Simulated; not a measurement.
Mo7 at 7 levels of theory: results, times and hardware

Mo7 has 7 atoms, and is taken here with a charge of +1 and with spin multiplicity 2. A run at the RPA@PBE/def2-TZVP level (280 basis functions) took 59 s, on 4 threads of an Arm Neoverse V2, building on an earlier run. Every run below took under five minutes.

Neighbour distances: Mo–Mo 2.31 to 3.71 Å. Single points, computed with an electronic-structure code. Settings: def2-TZVP (280 functions); unrestricted; no search from other starts; core potential; started from an earlier run. Each one ran with 4 threads of an Arm Neoverse V2.

Method     Energy (hartree)  Correlation energy (hartree)  Wall time  Notes
PBE-D4     −477.58156        –                             28 s       also forces
r²SCAN-D4  −477.51708        –                             3.3 min
HF         −472.26033        –                             3.5 min
LC-ωPBE    −476.98478        –                             1.8 min
PBE0-D4    −477.12521        –                             97 s
MP2        −474.97658        −2.71622                      1.8 min    no frozen orbitals
RPA@PBE    −476.27869        −4.58157                      59 s       no frozen orbitals

No ratio to PBE-D4 is drawn for the higher levels, since the runs differ in settings. ⟨S²⟩ of the unrestricted determinant reaches 13.49, against 0.75 for a pure spin state.

The RPA@PBE run was launched with:
    dft run in.yaml --threads 4 --pin off --events-out ev --progress --plain --max-ram 4787MiB

Times are wall-clock times, each measured once on a host shared with other jobs, which makes it rough. The times of the program are those of a development build of December 2026. Results belong to these settings; their convergence is not shown here.
